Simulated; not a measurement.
# Timings for Bi2TeO2: PBE, HSE06 and more

The system is a crystal of composition Bi2TeO2. A run at the HSE06 level (5 atoms, 6×6×6 k mesh) needed 2.6 min, on one NVIDIA H100 GPU and 2 threads of an AMD EPYC 7R13 (Zen 3). Every run below took under five minutes.

Cell: 5 atoms, space group I4/mmm, edges of 6.935 Å, angles of 146.7°, 146.7° and 47.8°, 20.03 Å³ per atom. Single points with forces, stress and bands on a path, computed with an electronic-structure code. Settings: no spin polarisation.

| Method | Basis | k mesh | Gap (eV) | Pressure (GPa) | Largest force (eV/Å) | Wall time | Hardware | Notes |
| --- | --- | --- | --- | --- | --- | --- | --- | --- |
| PBE | PAW, 420 eV | 10×10×10 | none | 3.8 | 0.368 | 12 s | 2 threads, AMD EPYC 7R13 (Zen 3) | also fields on a grid |
| r²SCAN | PAW, 500 eV | 10×10×10 | 0.19 | 1.3 | 0.002 | 18 s | 2 threads, AMD EPYC 7R13 (Zen 3) |  |
| HSE06 | PAW, 420 eV | 6×6×6 | 0.35 | −0.2 | 0.148 | 2.6 min | 1 × NVIDIA H100 + 2 threads, AMD EPYC 7R13 (Zen 3) |  |

No ratio to PBE is drawn for r²SCAN or HSE06, since the runs differ in hardware or settings.

Starting cell: 5 atoms, space group I4/mmm, edges of 6.929 Å, angles of 146.6°, 146.6° and 48°, 20.09 Å³ per atom. Relaxation of cell and atoms, computed with an electronic-structure code. Settings: plane waves to 500 eV with PAW; an 8×8×8 k mesh; no spin polarisation. r²SCAN+rVV10 took 63 s on 2 threads of an AMD EPYC 7R13 (Zen 3). Result: relaxed volume 20.03 Å³/atom, gap 0.16 eV.

The r²SCAN+rVV10 run was launched with `dft run input.yaml --threads 2 --pin off --max-ram 29491MiB --backend cpu --events-out ev --progress --plain --runs-dir out`.

Times are wall-clock times, each measured once on a host shared with other jobs, which makes it rough. Other jobs may have used the GPU too. The times of the program are those of a development build of December 2026. Gaps are read on the k mesh, which can miss the band edges. The results hold for the settings shown, and need not be converged.
